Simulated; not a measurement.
# CdGa63As64 at 2 levels of theory: results, times and hardware

The system is a supercell of composition CdGa63As64. A run at the r²SCAN level (128 atoms, 1×1×1 shifted k mesh) needed 29 s, on one NVIDIA GB200 GPU and 8 threads of an Arm Neoverse V2.

Cell: 128 atoms, edges of 16.009 Å, angles of 60°, 22.67 Å³ per atom. Single point with forces, populations and analysis of states, computed with an electronic-structure code. Settings: plane waves to 500 eV with PAW; a 1×1×1 shifted k mesh; spin-polarised; symmetry off. r²SCAN took 29 s on one NVIDIA GB200 GPU and 8 threads of an Arm Neoverse V2. Result: no gap, largest force 0.144 eV/Å, net moment 0.76 μB.

Starting cell: 128 atoms, edges of 16.009 Å, angles of 60°, 22.67 Å³ per atom. Its atoms' positions may differ from those above. Relaxation of the atoms, computed with an electronic-structure code. Further output: populations. Settings: plane waves to 420 eV with PAW; a 1×1×1 shifted k mesh; spin-polarised; symmetry off. PBEsol took 17 s on one NVIDIA GB200 GPU and 8 threads of an Arm Neoverse V2. Result: no gap.

The r²SCAN run was launched with `dft run in.yaml --threads 8 --pin off --max-ram 118750MiB --runs-dir r --events-out ev --progress --plain --backend cuda --devices 0, --max-vram 170GiB`.

Times are wall-clock times, each measured once on a host shared with other jobs, which makes it rough. Other jobs may have used the GPU too. The times of the program are those of a development build of December 2026. With spin, its times can include a search for a lower state. The 1×1×1 mesh is coarse, and a denser one would cost more. Some runs may not have reached the lowest state. The results hold for the settings shown, and need not be converged.
